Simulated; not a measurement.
# The cost of calculations on C2H4BSi

C2H4BSi has 8 atoms, and is taken here with a charge of +1 and with spin multiplicity 1. A run at the CCSD(T)/def2-TZVPP level (191 basis functions) took 24 s, on 2 threads of an Intel Xeon Platinum 8488C (Sapphire Rapids). Every run below took under a minute.

Neighbour distances include: B–Si 1.88 Å, C–C 1.28 Å, B–C 1.42 Å, C–H 1.09 Å. Single points, computed with an electronic-structure code. Settings: def2-TZVPP (191 functions). Hardware for each run: 2 threads of an Intel Xeon Platinum 8488C (Sapphire Rapids).
- PBE-D4: 1.4 s; energy −392.31634 hartree
- r²SCAN-D4: 2.2 s; energy −392.50665 hartree
- B3LYP-D4: 1.6 s; energy −392.63861 hartree
- PBE0-D4: 1.7 s; energy −392.34556 hartree, HOMO–LUMO gap 4.41 eV
- ωB97M-V: 4.5 s; energy −392.52958 hartree
- CCSD(T) (8 frozen orbitals): 24 s; energy −391.90076 hartree, correlation energy −0.57276 hartree

On like hardware and at like settings, r²SCAN-D4 took about 1.7 times as long as PBE-D4, ωB97M-V about 3.3 times and CCSD(T) about 18 times.

The CCSD(T) run was launched with `dft run in.yaml --threads 2 --pin off --events-out ev --progress --plain --max-ram 4352MiB`.

Each time is the wall time of a single run on a shared host, where other jobs can slow it. The times of the program are those of a development build of December 2026. Unless noted, its times include a search for a lower state from other starts. The results hold for the settings shown, and need not be converged.
